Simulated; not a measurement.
# Timings for BeBHS: r²SCAN, CCSD(T) and more

BeBHS (SMILES [BeH][B]=S) has 4 atoms, and is taken here as neutral and with spin multiplicity 1. A run at the CCSD(T)/def2-TZVPP level (106 basis functions) took 7.2 s, on 1 thread of an Intel Xeon at 2.5 GHz (Skylake/Cascade Lake). Every run below took under ten seconds.

Neighbour distances: B–S 1.62 Å, Be–B 1.83 Å, Be–H 1.32 Å. Single points, run with an electronic-structure code. Hardware for each run: 1 thread of an Intel Xeon at 2.5 GHz (Skylake/Cascade Lake).
- PBE0 (def2-TZVPD, 114 functions; also forces): 5.4 s; energy −438.19415 hartree, HOMO–LUMO gap 5.94 eV, dipole 1.34 D
- CCSD(T) (def2-TZVPP, 106 functions; 6 frozen orbitals): 7.2 s; energy −437.83278 hartree, correlation energy −0.37444 hartree

No cost ratio is given, since the runs differ in settings.

Another geometry was used too. Neighbour distances: B–S 1.61 Å, Be–B 1.80 Å, Be–H 1.29 Å. Single point, run with an electronic-structure code. Settings: def2-SVP (46 functions); no search from other starts. r²SCAN-D4 took 2.1 s on 1 thread of an Intel Xeon at 2.5 GHz (Skylake/Cascade Lake). Result: energy −438.16473 hartree.

The CCSD(T)/def2-TZVPP run was launched with `dft run input.yaml --threads 1 --pin off --max-ram 2610MiB --events-out events.jsonl --progress --plain --runs-dir runs`.

Times are wall-clock times, each measured once on a shared host, where other jobs can slow it. The program was a development build of December 2026, and later builds may differ in speed. Unless noted, its times include a search for a lower state from other starts. The results hold for the settings shown, and need not be converged.
